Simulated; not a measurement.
Timings for CaMg2C3: PBE and r²SCAN

The system is a periodic cell of composition CaMg2C3. A run at the r²SCAN level (6 atoms, 10×8×4 k mesh) took 45 s, on 1 thread of an Intel Xeon 6975P-C (Granite Rapids).

Starting cell: 6 atoms, space group P1, edges of 3.592, 3.780 and 7.847 Å, angles of 98.3°, 94.7° and 92.9°, 17.48 Å³ per atom. Relaxation of cell and atoms, computed with an electronic-structure code. Further output: fields on a grid. Settings: plane waves to 420 eV with PAW; an 8×8×4 k mesh; no spin polarisation. PBE took 2.0 min on 1 thread of an Intel Xeon 6975P-C (Granite Rapids). Result: relaxed volume 17.56 Å³/atom, no gap.

Another cell: 6 atoms, space group P1, edges of 3.584, 3.791 and 7.886 Å, angles of 98.5°, 94.5° and 92.8°, 17.57 Å³ per atom. Single point with forces and stress, computed with an electronic-structure code. Settings: plane waves to 500 eV with PAW; a 10×8×4 k mesh; no spin polarisation. r²SCAN took 45 s on 1 thread of an Intel Xeon 6975P-C (Granite Rapids). Result: no gap, pressure −1.1 GPa, largest force 0.374 eV/Å.

The r²SCAN run was launched with:
    dft run input.yaml --threads 1 --pin off --max-ram 2560MiB --backend cpu --events-out ev --progress --plain --runs-dir out

Each time is the wall time of a single run on a host shared with other jobs, which makes it rough. The program was a development build of December 2026, and later builds may differ in speed. Results belong to these settings; their convergence is not shown here.
